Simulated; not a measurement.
# How long does CCSDTQ take for GeSiNH?

GeSiNH has 4 atoms, and is taken here as neutral and with spin multiplicity 1. A run at the CCSDTQ/cc-pVDZ level (64 basis functions) took 1.8 min, on one NVIDIA H100 GPU and 2 threads of an AMD EPYC 7R13 (Zen 3). Every run below took under five minutes.

Neighbour distances: Ge–Si 2.37 Å, Ge–N 1.65 Å, Si–H 1.52 Å. Single points, run with an electronic-structure code.

| Method | Basis | Energy (hartree) | Correlation energy (hartree) | Wall time | Hardware | Notes |
| --- | --- | --- | --- | --- | --- | --- |
| BLYP | cc-pVTZ (121 functions) | −2421.83540 | – | 18 s | 1 thread, AMD EPYC 7R13 (Zen 3) | unrestricted |
| PBE | cc-pVTZ (121 functions) | −2421.25352 | – | 20 s | 1 thread, AMD EPYC 7R13 (Zen 3) | unrestricted |
| r²SCAN | cc-pVTZ (121 functions) | −2421.69834 | – | 63 s | 1 thread, AMD EPYC 7R13 (Zen 3) | unrestricted |
| HF | cc-pVTZ (121 functions) | −2419.25011 | – | 55 s | 1 thread, AMD EPYC 7R13 (Zen 3) | unrestricted |
| B3LYP | cc-pVTZ (121 functions) | −2421.82972 | – | 18 s | 1 thread, AMD EPYC 7R13 (Zen 3) | unrestricted |
| PBE0 | cc-pVTZ (121 functions) | −2421.30947 | – | 25 s | 1 thread, AMD EPYC 7R13 (Zen 3) | unrestricted |
| ωB97M-V | cc-pVTZ (121 functions) | −2421.60366 | – | 69 s | 1 thread, AMD EPYC 7R13 (Zen 3) | unrestricted |
| B2PLYP | cc-pVTZ (121 functions) | −2421.18698 | – | 36 s | 1 thread, AMD EPYC 7R13 (Zen 3) | 20 frozen orbitals; unrestricted |
| RPA@PBE | cc-pVTZ (121 functions) | −2419.87162 | −0.72741 | 25 s | 1 thread, AMD EPYC 7R13 (Zen 3) | 20 frozen orbitals; unrestricted |
| CCSD(T) | cc-pVTZ (121 functions) | −2419.68602 | −0.48127 | 59 s | 1 thread, AMD EPYC 7R13 (Zen 3) | 20 frozen orbitals |
| CCSDT(Q) | cc-pVTZ (121 functions) | −2419.69221 | −0.48746 | 40 s | 1 × NVIDIA H100 + 2 threads, AMD EPYC 7R13 (Zen 3) | 20 frozen orbitals |
| CCSDTQ | cc-pVDZ (64 functions) | −2419.52120 | −0.41493 | 1.8 min | 1 × NVIDIA H100 + 2 threads, AMD EPYC 7R13 (Zen 3) | 20 frozen orbitals |

No ratio to PBE/cc-pVTZ is drawn for the higher levels, because of different hardware or settings or searches for a lower state. ⟨S²⟩ of the unrestricted determinant reaches 1.39, against 0.00 for a pure spin state. CCSDT(Q)/cc-pVTZ lies 6.19 millihartree below CCSD(T)/cc-pVTZ. The T1 diagnostic reaches 0.050, so coupled cluster is less dependable here than usual.

The CCSDTQ/cc-pVDZ run was launched with `dft run in.yaml --threads 2 --pin off --events-out ev --progress --plain --max-ram 16896MiB --backend cuda --devices 0, --max-vram 18GiB`.

Each time is the wall time of a single run on a shared host, where other jobs can slow it. Other jobs may have used the GPU too. The times of the program are those of a development build of December 2026. Unless noted, its times include a search for a lower state from other starts. Results belong to these settings; their convergence is not shown here.
